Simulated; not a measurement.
# The cost of calculations on C2H8AlFSi

C2H8AlFSi (SMILES C[SiH](C)[AlH][F]) has 13 atoms, and is taken here as neutral and with spin multiplicity 1. A run at the r²SCAN-D4/def2-SVP level (118 basis functions) needed 3.9 s, on 2 threads of an Intel Xeon at 2.5 GHz (Skylake/Cascade Lake).

Neighbour distances include: Al–Si 2.43 Å, Al–F 1.65 Å, Si–C 1.92 Å, Si–H 1.49 Å. Single points, computed with an electronic-structure code. Each one ran with 2 threads of an Intel Xeon at 2.5 GHz (Skylake/Cascade Lake).
- r²SCAN-D4 (def2-SVP, 118 functions; no search from other starts): 3.9 s; energy −712.41487 hartree
- HF (STO-3G, 41 functions): 0.55 s; energy −702.19881 hartree

No cost ratio is given, since the runs differ in settings.

The r²SCAN-D4/def2-SVP run was launched with `dft run input.yaml --threads 2 --pin off --max-ram 4350MiB --events-out events.jsonl --progress --plain --runs-dir runs`.

Times are wall-clock times, each measured once on a shared host, where other jobs can slow it. The program was a development build of December 2026, and later builds may differ in speed. Unless noted, its times include a search for a lower state from other starts. Results belong to these settings; their convergence is not shown here.
